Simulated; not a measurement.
# GeAsH2 at 11 levels of theory: results, times and hardware

GeAsH2 has 4 atoms, and is taken here with a charge of +1 and with spin multiplicity 5, which need not be its ground state. A run at the CCSDTQ/cc-pVDZ level (64 basis functions) finished in 30 s, on one NVIDIA H100 GPU and 2 threads of an AMD EPYC 7R13 (Zen 3).

Neighbour distances: Ge–As 2.48 Å, Ge–H 1.56 Å. Single points, computed with an electronic-structure code.

| Method | Basis | Energy (hartree) | Correlation energy (hartree) | Wall time | Hardware | Notes |
| --- | --- | --- | --- | --- | --- | --- |
| PBE | cc-pVTZ (114 functions) | −4313.06764 | – | 1.5 s | 1 × NVIDIA H100 + 2 threads, AMD EPYC 7R13 (Zen 3) | unrestricted |
| r²SCAN | cc-pVTZ (114 functions) | −4313.70342 | – | 1.4 s | 1 × NVIDIA H100 + 2 threads, AMD EPYC 7R13 (Zen 3) | unrestricted; also forces |
| HF | cc-pVTZ (114 functions) | −4310.46336 | – | 2.9 s | 1 thread, AMD EPYC 7R13 (Zen 3) | unrestricted |
| B3LYP | cc-pVTZ (114 functions) | −4313.80991 | – | 1.2 s | 1 × NVIDIA H100 + 2 threads, AMD EPYC 7R13 (Zen 3) | unrestricted |
| HSE06 | cc-pVTZ (114 functions) | −4313.19338 | – | 2.0 s | 1 × NVIDIA H100 + 2 threads, AMD EPYC 7R13 (Zen 3) | unrestricted |
| PBE0 | cc-pVTZ (114 functions) | −4313.19025 | – | 1.6 s | 1 × NVIDIA H100 + 2 threads, AMD EPYC 7R13 (Zen 3) | unrestricted; also forces |
| B2PLYP | cc-pVTZ (114 functions) | −4312.89683 | – | 2.5 s | 1 × NVIDIA H100 + 2 threads, AMD EPYC 7R13 (Zen 3) | 28 frozen orbitals; unrestricted |
| RPA@PBE | cc-pVTZ (114 functions) | −4310.76787 | −0.34909 | 2.9 s | 1 × NVIDIA H100 + 2 threads, AMD EPYC 7R13 (Zen 3) | 28 frozen orbitals; unrestricted |
| CCSD(T) | cc-pVTZ (114 functions) | −4310.65943 | −0.19607 | 9.0 s | 1 × NVIDIA H100 + 2 threads, AMD EPYC 7R13 (Zen 3) | 28 frozen orbitals; unrestricted; also forces |
| CCSDT(Q) | cc-pVTZ (114 functions) | −4310.66103 | −0.19767 | 9.5 s | 1 × NVIDIA H100 + 2 threads, AMD EPYC 7R13 (Zen 3) | 28 frozen orbitals; unrestricted |
| CCSDTQ | cc-pVDZ (64 functions) | −4310.47955 | −0.16572 | 30 s | 1 × NVIDIA H100 + 2 threads, AMD EPYC 7R13 (Zen 3) | 28 frozen orbitals; restricted open-shell |

No ratio to PBE/cc-pVTZ is drawn for the higher levels, because of different settings or searches for a lower state. CCSDT(Q)/cc-pVTZ lies 1.60 millihartree below CCSD(T)/cc-pVTZ.

The CCSDTQ/cc-pVDZ run was launched with `dft run in.yaml --threads 2 --pin off --events-out ev --progress --plain --max-ram 24576MiB --backend cuda --devices 0, --max-vram 18GiB`.

Times are wall-clock times, each measured once on a host shared with other jobs, which makes it rough. Other jobs may have used the GPU too. The times of the program are those of a development build of December 2026. Unless noted, its times include a search for a lower state from other starts. Results belong to these settings; their convergence is not shown here.
